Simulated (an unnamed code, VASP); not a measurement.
# Ga30Ge2P32: results and run times by method

The system is a supercell of composition Ga30Ge2P32. A run at the HSE06 level (64 atoms, 1×1×1 shifted k mesh) finished in 53 s in the unnamed code, on one NVIDIA H100 GPU and 4 threads of an AMD EPYC 7R13 (Zen 3).

Cell: 64 atoms, edges of 10.877 Å, angles of 90°, 20.11 Å³ per atom. Single point with forces, populations and analysis of states, run with the unnamed code. Settings: plane waves to 420 eV with PAW; a 1×1×1 shifted k mesh; no spin polarisation; symmetry off. HSE06 took 53 s on one NVIDIA H100 GPU and 4 threads of an AMD EPYC 7R13 (Zen 3). Result: gap 0.59 eV, largest force 0.158 eV/Å.

The cell is the same as above. Single point with forces and stress, computed with VASP 6.6.1. Settings: plane waves to 410 eV with PAW (Ga_d, Ge_d, P); a 1×1×1 shifted k mesh; no spin polarisation; symmetry off. PBEsol result: gap 0.12 eV, pressure 0.1 GPa, largest force 0.635 eV/Å.

The forces show that the atoms are well away from equilibrium.

The HSE06 run was launched with `dft run in.yaml --threads 4 --pin off --max-ram 61750MiB --runs-dir r --events-out ev --progress --plain --backend cuda --devices 0, --max-vram 37GiB`.

Times are wall-clock times, each measured once on a host shared with other jobs, which makes it rough. Other jobs may have used the GPU too. The unnamed code was a development build of December 2026, and later builds may differ in speed. Gaps lie between the cell's highest filled and lowest empty level on the k mesh. Results belong to these settings; their convergence is not shown here.
